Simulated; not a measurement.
# C2H5Ge at 11 levels of theory: results, times and hardware

C2H5Ge has 8 atoms, and is taken here with a charge of +1 and with spin multiplicity 1. A run at the CCSD(T)/cc-pVDZ level (80 basis functions) finished in 18 s, on 1 thread of an Arm Neoverse V2. Every run below took under five minutes.

Neighbour distances: Ge–C 1.92 Å, C–C 1.33 Å, Ge–H 1.54 Å, C–H 1.09 Å. Single points, computed with an electronic-structure code. Settings: cc-pVDZ (80 functions). Hardware for each run: 1 thread of an Arm Neoverse V2.

| Method | Energy (hartree) | Correlation energy (hartree) | HOMO–LUMO gap (eV) | Wall time | Notes |
| --- | --- | --- | --- | --- | --- |
| PBE | −2155.40306 | – | 2.47 | 6.6 s |  |
| SVWN5 | −2151.91489 | – | 2.43 | 4.5 s |  |
| r²SCAN | −2155.76562 | – | 2.77 | 14 s |  |
| HF | −2153.65239 | – | 9.63 | 3.0 s |  |
| B3LYP | −2155.88118 | – | 3.83 | 8.4 s |  |
| PBE0 | −2155.46888 | – | 4.28 | 7.8 s |  |
| ωB97M-V | −2155.66367 | – | 8.40 | 64 s |  |
| B2PLYP | −2155.32754 | – | – | 12 s | 11 frozen orbitals |
| MP2 | −2154.01362 | −0.36123 | – | 3.9 s | 11 frozen orbitals |
| RPA@PBE | −2154.25675 | −0.64302 | – | 12 s | 11 frozen orbitals |
| CCSD(T) | −2154.06956 | −0.41717 | – | 18 s | 11 frozen orbitals |

With matching settings and hardware, ωB97M-V took about 9.7 times as long as PBE, MP2 about 0.59 times and RPA@PBE about 1.8 times. A ratio under one can come from fewer iterations or a quieter host. No ratio to PBE is drawn for B2PLYP or CCSD(T), since the runs differ in settings. MP2 gives 87 % of the correlation energy of CCSD(T).

The CCSD(T) run was launched with `dft run molecule.yaml --threads 1 --pin off --max-ram 2610MiB --events-out events.jsonl --progress --plain --runs-dir runs`.

Each time is the wall time of a single run on a host shared with other jobs, which makes it rough. The program was a development build of December 2026, and later builds may differ in speed. Unless noted, its times include a search for a lower state from other starts. Results belong to these settings; their convergence is not shown here.
